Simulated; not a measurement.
The cost of calculations on InSiSbH3

InSiSbH3 (SMILES [In][SiH-][SbH2]) has 6 atoms, and is taken here with a charge of −1 and with spin multiplicity 1. A run at the r²SCAN-D4/def2-SVPD level (112 basis functions) took 2.4 s, on 2 threads of an Intel Xeon Platinum 8259CL (Cascade Lake). Every run below took under ten seconds.

Neighbour distances: Si–Sb 2.09 Å, In–Si 2.25 Å, Sb–H 1.65 Å, Si–H 1.16 Å. Single points, computed with an electronic-structure code. Each run used 2 threads of an Intel Xeon Platinum 8259CL (Cascade Lake).

Method     Basis                      Energy (hartree)  HOMO–LUMO gap (eV)  Wall time  Notes
r²SCAN-D4  def2-SVPD (112 functions)  −721.56570        1.56                2.4 s      no search from other starts; core potential
HF         STO-3G (66 functions)      −12221.19048      –                   1.3 s

No ratio is drawn from the two times, since the runs differ in settings. The highest filled level lies above zero in at least one run, where the extra charge is then held only by the finite basis.

The r²SCAN-D4/def2-SVPD run was launched with:
    dft run input.yaml --threads 2 --pin off --max-ram 4350MiB --events-out events.jsonl --progress --plain --runs-dir runs

Each time is the wall time of a single run on a host shared with other jobs, which makes it rough. The times of the program are those of a development build of December 2026. Unless noted, its times include a search for a lower state from other starts. Results belong to these settings; their convergence is not shown here.
